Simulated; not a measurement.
How long does CCSD(T) take for C2H4ClFSi?

C2H4ClFSi (SMILES F[SiH]1CC1Cl) has 9 atoms, and is taken here as neutral and with spin multiplicity 1. A run at the CCSD(T)/def2-TZVPP level (233 basis functions) needed 35 s, on 4 threads of an Intel Xeon 6975P-C (Granite Rapids). Every run below took under a minute.

Neighbour distances include: Si–F 1.59 Å, C–Cl 1.76 Å, Si–C 1.83 Å, C–C 1.56 Å. Single points, computed with an electronic-structure code. Hardware for each run: 4 threads of an Intel Xeon 6975P-C (Granite Rapids).

Method     Basis                       Energy (hartree)  Correlation energy (hartree)  HOMO–LUMO gap (eV)  Dipole (D)  Wall time  Notes
PBE-D4     def2-TZVPP (233 functions)  −927.74203        –                             4.84                1.16        1.7 s      also forces
r²SCAN-D4  def2-TZVPP (233 functions)  −928.13030        –                             5.40                1.26        2.6 s      also forces
PBE0-D4    def2-TZVPP (233 functions)  −927.81576        –                             7.07                –           1.8 s
ωB97M-V    def2-TZVPP (233 functions)  −928.16946        –                             11.16               1.21        5.5 s      also forces
ωB97X-V    def2-TZVPP (233 functions)  −928.10362        –                             11.58               –           4.2 s
B2PLYP     def2-TZVPP (233 functions)  −927.89693        –                             –                   –           3.5 s      13 frozen orbitals
MP2        def2-QZVPP (431 functions)  −927.04204        −0.96361                      –                   –           11 s       13 frozen orbitals
CCSD(T)    def2-TZVPP (233 functions)  −927.01433        −0.96621                      –                   –           35 s       13 frozen orbitals

On like hardware and at like settings, r²SCAN-D4/def2-TZVPP took about 1.5 times as long as PBE-D4/def2-TZVPP, and ωB97M-V/def2-TZVPP about 3.3 times. No ratio to PBE-D4/def2-TZVPP is drawn for the other higher levels, since the runs differ in settings.

The CCSD(T)/def2-TZVPP run was launched with:
    dft run in.yaml --threads 4 --pin off --events-out ev --progress --plain --max-ram 10444MiB

Each time is the wall time of a single run on a shared host, where other jobs can slow it. The program was a development build of December 2026, and later builds may differ in speed. Unless noted, its times include a search for a lower state from other starts. The results hold for the settings shown, and need not be converged.
